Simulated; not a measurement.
# C5H7NOS: results and run times by method

C5H7NOS (SMILES COc1nscc1C) has 15 atoms, and is taken here as neutral and with spin multiplicity 1. A run at the CCSD(T)/def2-SVP level (151 basis functions) needed 46 s, on 4 threads of an Arm Neoverse V1.

Neighbour distances include: N–S 1.68 Å, C–S 1.73 Å, C–O 1.34 to 1.42 Å, C–N 1.31 Å. Single points, computed with an electronic-structure code. Hardware for each run: 4 threads of an Arm Neoverse V1.
- MP2 (def2-TZVPP, 357 functions; 12 frozen orbitals): 12 s; energy −721.79613 hartree, correlation energy −1.42522 hartree
- CCSD(T) (def2-SVP, 151 functions; 12 frozen orbitals): 46 s; energy −721.10643 hartree, correlation energy −1.24877 hartree

No cost ratio is given, since the runs differ in settings.

Another geometry was used too. Neighbour distances include: N–S 1.64 Å, C–S 1.72 Å, C–O 1.34 to 1.41 Å, C–N 1.31 Å. Single point, computed with an electronic-structure code. Settings: def2-SVP (151 functions); no search from other starts. r²SCAN-D4 took 2.2 s on 4 threads of an Arm Neoverse V1. Result: energy −722.32476 hartree.

The CCSD(T)/def2-SVP run was launched with `dft run input.yaml --threads 4 --pin off --max-ram 7830MiB --events-out events.jsonl --progress --plain --runs-dir runs`.

Each time is the wall time of a single run on a host shared with other jobs, which makes it rough. The times of the program are those of a development build of December 2026. Unless noted, its times include a search for a lower state from other starts. The results hold for the settings shown, and need not be converged.
